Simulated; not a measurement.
# How long does CCSD(T) take for C3H7AlO?

C3H7AlO (SMILES CO[CH]1[CH2][AlH]1) has 12 atoms, and is taken here as neutral and with spin multiplicity 1. A run at the CCSD(T)/def2-TZVPP level (264 basis functions) finished in 49 s, on 4 threads of an AMD EPYC 9R45 (Zen 5). Every run below took under a minute.

Neighbour distances include: Al–C 1.91 to 1.94 Å, C–O 1.40 Å, C–C 1.55 Å, Al–H 1.58 Å. Single points, computed with an electronic-structure code. Hardware for each run: 4 threads of an AMD EPYC 9R45 (Zen 5).

| Method | Basis | Energy (hartree) | Correlation energy (hartree) | HOMO–LUMO gap (eV) | Dipole (D) | Wall time | Notes |
| --- | --- | --- | --- | --- | --- | --- | --- |
| PBE-D4 | def2-TZVPP (264 functions) | −435.80024 | – | 2.27 | 1.30 | 1.2 s | also forces |
| r²SCAN-D4 | def2-TZVPP (264 functions) | −436.03444 | – | 2.75 | 1.43 | 1.9 s | also forces |
| PBE0-D4 | def2-TZVPP (264 functions) | −435.83665 | – | 4.15 | – | 1.4 s |  |
| ωB97M-V | def2-TZVPP (264 functions) | −436.06605 | – | 7.86 | 1.78 | 4.2 s | also forces |
| ωB97X-V | def2-TZVPP (264 functions) | −436.07100 | – | 8.28 | – | 3.2 s |  |
| B2PLYP | def2-TZVPP (264 functions) | −435.89088 | – | – | – | 2.4 s | 9 frozen orbitals |
| MP2 | def2-QZVPP (508 functions) | −435.33739 | −0.88560 | – | – | 9.5 s | 9 frozen orbitals |
| CCSD(T) | def2-TZVPP (264 functions) | −435.34034 | −0.90465 | – | – | 49 s | 9 frozen orbitals |

On like hardware and at like settings, r²SCAN-D4/def2-TZVPP took about 1.5 times as long as PBE-D4/def2-TZVPP, and ωB97M-V/def2-TZVPP about 3.5 times. No ratio to PBE-D4/def2-TZVPP is drawn for the other higher levels, since the runs differ in settings.

The CCSD(T)/def2-TZVPP run was launched with `dft run in.yaml --threads 4 --pin off --events-out ev --progress --plain --max-ram 10444MiB`.

Times are wall-clock times, each measured once on a shared host, where other jobs can slow it. The program was a development build of December 2026, and later builds may differ in speed. Unless noted, its times include a search for a lower state from other starts. Results belong to these settings; their convergence is not shown here.
